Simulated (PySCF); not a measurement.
C9H12 at 2 levels of theory: results, times and hardware

C9H12 (SMILES C#CC1=CCCCCC1) has 21 atoms, and is taken here as neutral and with spin multiplicity 1. A run at the B3LYP/def2-SVPD level (276 basis functions) finished in 82 s in PySCF, on 1 thread of an Intel Xeon at 2.5 GHz.

Neighbour distances: C–C 1.21 to 1.53 Å, C–H 1.07 to 1.11 Å. NMR calculation with field gradients and fields on a grid, computed with PySCF 2.14.0 (with in-house routines). Settings: pcSseg-1 (213 functions); density fitting; continuum solvent, chloroform. PBE0 took 2.6 min on 1 thread of an Intel Xeon at 2.5 GHz. Result: mean C shielding 114.8 ppm, mean H shielding 28.92 ppm, HOMO–LUMO gap 5.87 eV.

The geometry is the same as above. Single point, run with PySCF 2.14.0 (with in-house routines). Settings: def2-SVPD (276 functions); density fitting; continuum solvent, chloroform. B3LYP took 82 s on 1 thread of an Intel Xeon at 2.5 GHz. Result: energy −349.87501 hartree, HOMO–LUMO gap 5.42 eV, dipole 1.59 D.

Each time is the wall time of a single run on a shared host, where other jobs can slow it. The results hold for the settings shown, and need not be converged.
